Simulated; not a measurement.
How long does HSE06 take for NaSi11N16H?

The system is a supercell of composition NaSi11N16H with a charge of −2 per cell. A run at the HSE06 level (29 atoms, 1×1×1 shifted k mesh) took 7.2 s, on 8 threads of an Intel Xeon Platinum 8488C (Sapphire Rapids), building on an earlier run. Every run below took under ten seconds.

Cell: 29 atoms, edges of 7.663, 7.663 and 5.852 Å, angles of 90°, 90° and 120°, 10.26 Å³ per atom. Single points with forces, run with an electronic-structure code. Settings: a 1×1×1 shifted k mesh; no spin polarisation. Each run used 8 threads of an Intel Xeon Platinum 8488C (Sapphire Rapids).

Method  Basis                         Gap (eV)  Largest force (eV/Å)  Wall time  Notes
LDA     PAW (an earlier set), 420 eV  4.06      0.330                 1.3 s
PBE     PAW (an earlier set), 550 eV  4.16      0.010                 1.7 s
r²SCAN  PAW (an earlier set), 500 eV  4.74      0.381                 2.3 s
HSE06   PAW (an earlier set), 420 eV  5.67      0.386                 7.2 s      started from an earlier run; also populations and analysis of states

No ratio to PBE is drawn for r²SCAN or HSE06, since the runs differ in settings. The gap is 1.61 eV wider with HSE06 than with LDA.

The HSE06 run was launched with:
    dft run input.yaml --threads 8 --pin off --max-ram 19783MiB --backend cpu --events-out ev --progress --plain --runs-dir out

Each time is the wall time of a single run on a host shared with other jobs, which makes it rough. The program was a development build of December 2026, and later builds may differ in speed. Gaps lie between the cell's highest filled and lowest empty level on the k mesh. The 1×1×1 mesh is coarse, and a denser one would cost more. The results hold for the settings shown, and need not be converged.
